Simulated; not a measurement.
Timings for CH2NaOZn: r²SCAN, CCSD(T) and more

CH2NaOZn has 6 atoms, and is taken here as neutral and with spin multiplicity 2. A run at the CCSD(T)/def2-SVP level (84 basis functions) finished in 26 s, on 2 threads of an Arm Neoverse V2.

Neighbour distances include: Na–Zn 2.91 Å, Zn–O 2.20 Å, Na–O 2.17 Å, Na–C 2.52 Å. Single points, computed with an electronic-structure code. Settings: unrestricted. Hardware for each run: 2 threads of an Arm Neoverse V2.

Method   Basis                       Energy (hartree)  Correlation energy (hartree)  Dipole (D)  Wall time  Notes
PBE0     def2-TZVPD (181 functions)  −2055.75809       –                             5.68        14 s       also forces
MP2      def2-TZVPP (186 functions)  −2054.95987       −1.38968                      –           19 s       8 frozen orbitals
CCSD(T)  def2-SVP (84 functions)     −2053.83002       −0.70017                      –           26 s       8 frozen orbitals

No ratio to PBE0/def2-TZVPD is drawn for MP2/def2-TZVPP or CCSD(T)/def2-SVP, since the runs differ in settings. ⟨S²⟩ of the unrestricted determinant reaches 0.90, against 0.75 for a pure spin state.

Another geometry was used too. Neighbour distances include: Na–Zn 2.58 Å, Zn–O 2.27 Å, Na–O 1.91 Å, Na–C 2.48 Å. Single point, computed with an electronic-structure code. Settings: def2-SVP (84 functions); unrestricted; no search from other starts. r²SCAN-D4 took 3.6 s on 2 threads of an Arm Neoverse V2. Result: energy −2055.66239 hartree.

The CCSD(T)/def2-SVP run was launched with:
    dft run input.yaml --threads 2 --pin off --max-ram 4350MiB --events-out events.jsonl --progress --plain --runs-dir runs

Each time is the wall time of a single run on a shared host, where other jobs can slow it. The program was a development build of December 2026, and later builds may differ in speed. Unless noted, its times include a search for a lower state from other starts. Results belong to these settings; their convergence is not shown here.
